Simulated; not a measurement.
What r²SCAN and CCSD(T) cost for C4H5NS2

C4H5NS2 (SMILES Nc1cc(S)cs1) has 12 atoms, and is taken here as neutral and with spin multiplicity 1. A run at the CCSD(T)/def2-SVP level (131 basis functions) finished in 40 s, on 2 threads of an Arm Neoverse V1. Every run below took under a minute.

Neighbour distances include: C–S 1.73 to 1.77 Å, C–N 1.38 Å, C–C 1.37 to 1.43 Å, S–H 1.35 Å. Single points, computed with an electronic-structure code. Each one ran with 2 threads of an Arm Neoverse V1.

Method   Basis                       Energy (hartree)  Correlation energy (hartree)  Wall time  Notes
MP2      def2-TZVPP (309 functions)  −1005.16415       −1.19435                      19 s       15 frozen orbitals
CCSD(T)  def2-SVP (131 functions)    −1004.49884       −1.04432                      40 s       15 frozen orbitals

No ratio is drawn from the two times, since the runs differ in settings.

Another geometry was used too. Neighbour distances include: C–S 1.73 to 1.76 Å, C–N 1.38 Å, C–C 1.36 to 1.42 Å, S–H 1.33 Å. Single point, run with an electronic-structure code. Settings: def2-SVP (131 functions); no search from other starts. r²SCAN-D4 took 4.5 s on 2 threads of an Arm Neoverse V1. Result: energy −1005.97899 hartree, HOMO–LUMO gap 4.15 eV.

The CCSD(T)/def2-SVP run was launched with:
    dft run input.yaml --threads 2 --pin off --max-ram 5220MiB --events-out events.jsonl --progress --plain --runs-dir runs

Each time is the wall time of a single run on a shared host, where other jobs can slow it. The program was a development build of December 2026, and later builds may differ in speed. Unless noted, its times include a search for a lower state from other starts. The results hold for the settings shown, and need not be converged.
